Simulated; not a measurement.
# RbTiZnOF5: results and run times by method

The system is a crystal of composition RbTiZnOF5. A run at the r²SCAN level (18 atoms, 4×4×4 k mesh) took 43 s, on 1 thread of an Intel Xeon 6975P-C (Granite Rapids). Every run below took under a minute.

Cell: 18 atoms, space group Imma, edges of 7.426 Å, angles of 121.2°, 120.9° and 88.2°, 15.82 Å³ per atom. Single points with forces, stress, populations and field gradients, run with an electronic-structure code. Settings: a 4×4×4 k mesh; no spin polarisation. Each one ran with 1 thread of an Intel Xeon 6975P-C (Granite Rapids).

| Method | Basis | Gap (eV) | Pressure (GPa) | Largest force (eV/Å) | Wall time |
| --- | --- | --- | --- | --- | --- |
| PBE | PAW, 420 eV | 3.25 | −0.3 | 0.063 | 24 s |
| r²SCAN | PAW, 500 eV | 3.63 | −3.8 | 0.292 | 43 s |

No cost ratio is given, since the runs differ in settings.

The r²SCAN run was launched with `dft run input.yaml --threads 1 --pin off --max-ram 2560MiB --backend cpu --events-out ev --progress --plain --runs-dir out`.

Each time is the wall time of a single run on a host shared with other jobs, which makes it rough. The program was a development build of December 2026, and later builds may differ in speed. Gaps are read on the k mesh, which can miss the band edges. Results belong to these settings; their convergence is not shown here.
